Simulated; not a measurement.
# What HF and r²SCAN cost for CH4F3GeN

CH4F3GeN (SMILES [NH2][Ge]([F])([F])[CH2]F) has 10 atoms, and is taken here as neutral and with spin multiplicity 1. A run at the r²SCAN-D4/def2-SVP level (122 basis functions) finished in 2.7 s, on 2 threads of an Arm Neoverse V2. Every run below took under ten seconds.

Neighbour distances include: Ge–F 1.73 to 1.76 Å, Ge–N 1.79 Å, Ge–C 2.00 Å, C–F 1.37 Å. Single points, computed with an electronic-structure code. Each one ran with 2 threads of an Arm Neoverse V2.

| Method | Basis | Energy (hartree) | HOMO–LUMO gap (eV) | Wall time | Notes |
| --- | --- | --- | --- | --- | --- |
| r²SCAN-D4 | def2-SVP (122 functions) | −2471.12609 | 6.57 | 2.7 s | no search from other starts |
| HF | STO-3G (47 functions) | −2439.37936 | – | 0.24 s |  |

No cost ratio is given, since the runs differ in settings.

The r²SCAN-D4/def2-SVP run was launched with `dft run input.yaml --threads 2 --pin off --max-ram 5220MiB --events-out events.jsonl --progress --plain --runs-dir runs`.

Each time is the wall time of a single run on a host shared with other jobs, which makes it rough. The program was a development build of December 2026, and later builds may differ in speed. Unless noted, its times include a search for a lower state from other starts. Results belong to these settings; their convergence is not shown here.
